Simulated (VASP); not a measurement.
# Timings for SrScO3: LDA, r²SCAN and more

The system is a crystal of composition SrScO3. A run at the r²SCAN level (5 atoms, 3×3×3 k mesh) needed 20 s in VASP, with 1 MPI rank on an Intel Xeon 6975P-C (Granite Rapids). Every run below took under ten minutes.

Cell: 5 atoms, space group Pm-3m, edges of 4.140 Å, angles of 90°, 14.19 Å³ per atom. Single points, computed with VASP 6.6.1.

| Method | Basis | k mesh | Gap (eV) | Pressure (GPa) | Net moment (μB) | Wall time | Hardware | Notes |
| --- | --- | --- | --- | --- | --- | --- | --- | --- |
| LDA | PAW (O, Sc_sv, Sr_sv), 600 eV | 10×10×10 | none | −8.9 | 0.98 | 6.1 min | 1 MPI rank, Intel Xeon | spin-polarised; also populations |
| PBEsol | PAW (O, Sc_sv, Sr_sv), 600 eV | 6×6×6 | none | −4.9 | – | 38 s | 1 MPI rank, AMD EPYC 7R13 (Zen 3) | no spin polarisation |
| r²SCAN | PAW (O, Sc_sv, Sr_sv), 520 eV | 3×3×3 | none | −2.7 | – | 20 s | 1 MPI rank, Intel Xeon 6975P-C (Granite Rapids) | no spin polarisation |

No ratio to LDA is drawn for r²SCAN, since the runs differ in hardware and settings. The time of r²SCAN includes a first step with PBE, which took 5.3 s.

Each step of the r²SCAN run was launched with `mpirun -np 1 vasp_std > vasp.out`.

Each time is the wall time of a single run on a host shared with other jobs, which makes it rough. The 3×3×3 mesh is coarse, and a denser one would cost more. Results belong to these settings; their convergence is not shown here.
